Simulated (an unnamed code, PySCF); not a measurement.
# How long does PBE0 take for CH11ClSi4?

CH11ClSi4 (SMILES [SiH3][SiH2]C[SiH2][SiH2]Cl) has 17 atoms, and is taken here as neutral and with spin multiplicity 1. An NMR calculation at the PBE0/pcSseg-1 level (192 basis functions) finished in 45 s in PySCF, on 1 thread of an Intel Xeon at 2.7 GHz.

Neighbour distances include: Si–Cl 2.03 Å, Si–Si 2.31 Å, Si–C 1.90 to 1.91 Å, Si–H 1.47 Å. Single points, computed with the unnamed code. Each one ran with 4 threads of an Intel Xeon Platinum 8375C (Ice Lake).

| Method | Basis | Energy (hartree) | Notes |
| --- | --- | --- | --- |
| r²SCAN-D4 | def2-SVP (159 functions) | −1662.23245 | no search from other starts |
| HF | STO-3G (61 functions) | −1640.91829 |  |

Another geometry was used too. Neighbour distances include: Si–Cl 2.03 Å, Si–Si 2.31 Å, Si–C 1.90 to 1.92 Å, Si–H 1.46 to 1.47 Å. NMR calculation with field gradients, run with PySCF 2.14.0 (with in-house routines). Settings: pcSseg-1 (192 functions); density fitting. PBE0 took 45 s on 1 thread of an Intel Xeon at 2.7 GHz. Result: mean C shielding 202.3 ppm, mean H shielding 28.25 ppm, HOMO–LUMO gap 7.58 eV.

The r²SCAN-D4/def2-SVP run was launched with `dft run input.yaml --threads 4 --pin off --max-ram 7830MiB --events-out events.jsonl --progress --plain --runs-dir runs`.

Each time is the wall time of a single run on a host shared with other jobs, which makes it rough. Results belong to these settings; their convergence is not shown here.
